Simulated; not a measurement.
GaN3H3Cl: results and run times by method

GaN3H3Cl (SMILES N=[N][Ga]([NH2])[Cl]) has 8 atoms, and is taken here as neutral and with spin multiplicity 3, which need not be its ground state. A run at the PBE0/def2-TZVPD level (238 basis functions) took 14 s, on 2 threads of an Arm Neoverse V1. Every run below took under a minute.

Neighbour distances: Ga–Cl 2.15 Å, Ga–N 1.79 to 1.92 Å, N–N 1.23 Å, N–H 1.01 to 1.05 Å. Single point, run with an electronic-structure code. Settings: def2-TZVPD (238 functions); unrestricted. PBE0 took 14 s on 2 threads of an Arm Neoverse V1. Result: energy −2550.58913 hartree.

Another geometry was used too. Neighbour distances: Ga–Cl 2.09 Å, Ga–N 1.85 to 2.00 Å, N–N 1.22 Å, N–H 1.01 to 1.04 Å. Single point, computed with an electronic-structure code. Settings: def2-SVP (107 functions); unrestricted; no search from other starts. r²SCAN-D4 took 4.2 s on 2 threads of an Arm Neoverse V1. Result: energy −2550.45036 hartree.

The PBE0/def2-TZVPD run was launched with:
    dft run input.yaml --threads 2 --pin off --max-ram 4350MiB --events-out events.jsonl --progress --plain --runs-dir runs

Times are wall-clock times, each measured once on a host shared with other jobs, which makes it rough. The times of the program are those of a development build of December 2026. Unless noted, its times include a search for a lower state from other starts. Results belong to these settings; their convergence is not shown here.
